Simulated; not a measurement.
# C3H5ClF: results and run times by method

C3H5ClF (SMILES CC(F)[CH+]Cl) has 10 atoms, and is taken here with a charge of +1 and with spin multiplicity 1. A run at the r²SCAN-D4/def2-SVP level (99 basis functions) needed 1.9 s, on 2 threads of an Arm Neoverse V1. Every run below took under ten seconds.

Neighbour distances: C–Cl 1.61 Å, C–F 1.35 Å, C–C 1.46 to 1.55 Å, C–H 1.08 to 1.11 Å. Single points, computed with an electronic-structure code. Each run used 2 threads of an Arm Neoverse V1.
- r²SCAN-D4 (def2-SVP, 99 functions; no search from other starts): 1.9 s; energy −676.56157 hartree
- HF (STO-3G, 34 functions): 0.14 s; energy −667.42005 hartree

No cost ratio is given, since the runs differ in settings.

The r²SCAN-D4/def2-SVP run was launched with `dft run input.yaml --threads 2 --pin off --max-ram 4350MiB --events-out events.jsonl --progress --plain --runs-dir runs`.

Each time is the wall time of a single run on a host shared with other jobs, which makes it rough. The program was a development build of December 2026, and later builds may differ in speed. Unless noted, its times include a search for a lower state from other starts. The results hold for the settings shown, and need not be converged.
